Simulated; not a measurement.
# What HF and r²SCAN cost for CH3BFSn

CH3BFSn (SMILES F[CH]1[BH2]->[Sn]1) has 7 atoms, and is taken here as neutral and with spin multiplicity 2. A run at the r²SCAN-D4/def2-SVP level (83 basis functions) finished in 3.9 s, on 2 threads of an Arm Neoverse V2. Every run below took under ten seconds.

Neighbour distances include: Sn–C 2.40 Å, B–Sn 2.63 Å, C–F 1.39 Å, B–C 1.52 Å. Single points, run with an electronic-structure code. Settings: unrestricted. Each run used 2 threads of an Arm Neoverse V2.
- r²SCAN-D4 (def2-SVP, 83 functions; no search from other starts; core potential): 3.9 s; energy −378.70676 hartree
- HF (STO-3G, 45 functions): 2.2 s; energy −6124.77948 hartree

No ratio is drawn from the two times, since the runs differ in settings.

The r²SCAN-D4/def2-SVP run was launched with `dft run input.yaml --threads 2 --pin off --max-ram 4350MiB --events-out events.jsonl --progress --plain --runs-dir runs`.

Each time is the wall time of a single run on a shared host, where other jobs can slow it. The times of the program are those of a development build of December 2026. Unless noted, its times include a search for a lower state from other starts. Results belong to these settings; their convergence is not shown here.
